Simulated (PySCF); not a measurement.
# CH4F3NO: results and run times by method

CH4F3NO (SMILES CO.FN(F)F) has 10 atoms, and is taken here as neutral and with spin multiplicity 1. An NMR calculation at the PBE0/pcSseg-1 level (122 basis functions) finished in 81 s in PySCF, on 1 thread of an Intel Xeon at 2.5 GHz.

Neighbour distances: N–F 1.35 to 1.36 Å, C–O 1.40 Å, O–H 0.96 Å, C–H 1.10 to 1.11 Å. No bond of normal length joins NF3 and CH4O, which come within 2.79 Å. NMR calculations, computed with PySCF 2.14.0 (with in-house routines). Settings: density fitting. Each one ran with 1 thread of an Intel Xeon at 2.5 GHz.

| Method | Basis | Mean C shielding (ppm) | Mean H shielding (ppm) | HOMO–LUMO gap (eV) | Wall time | Notes |
| --- | --- | --- | --- | --- | --- | --- |
| KT2 | cc-pVTZ (236 functions) | 137.7 | 28.64 | 6.16 | 1.8 min | continuum solvent, chloroform; also field gradients |
| PBE | def2-SVP (104 functions) | 140.0 | 29.06 | 6.03 | 44 s |  |
| PBE0 | pcSseg-1 (122 functions) | 132.7 | 28.84 | 9.13 | 81 s | also field gradients |

No ratio to PBE/def2-SVP is drawn for PBE0/pcSseg-1, since the runs differ in settings. A busy host probably lengthened the run of PBE0/pcSseg-1.

Each time is the wall time of a single run on a host shared with other jobs, which makes it rough. Results belong to these settings; their convergence is not shown here.
